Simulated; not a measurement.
How long does r²SCAN take for C2H8SiZn?

C2H8SiZn has 12 atoms, and is taken here as neutral and with spin multiplicity 1. A run at the r²SCAN-D4/def2-SVP level (117 basis functions) took 2.6 s, on 2 threads of an Arm Neoverse V1. Every run below took under ten seconds.

Neighbour distances include: Zn–Si 2.75 Å, Si–C 1.91 Å, C–C 1.52 Å, Si–H 1.47 to 1.48 Å. Single points, run with an electronic-structure code. Hardware for each run: 2 threads of an Arm Neoverse V1.

Method     Basis                     Energy (hartree)  Wall time  Notes
r²SCAN-D4  def2-SVP (117 functions)  −2149.37738       2.6 s      no search from other starts
HF         STO-3G (45 functions)     −2122.22201       2.4 s

No cost ratio is given, since the runs differ in settings.

The r²SCAN-D4/def2-SVP run was launched with:
    dft run input.yaml --threads 2 --pin off --max-ram 4350MiB --events-out events.jsonl --progress --plain --runs-dir runs

Each time is the wall time of a single run on a shared host, where other jobs can slow it. The times of the program are those of a development build of December 2026. Unless noted, its times include a search for a lower state from other starts. Results belong to these settings; their convergence is not shown here.
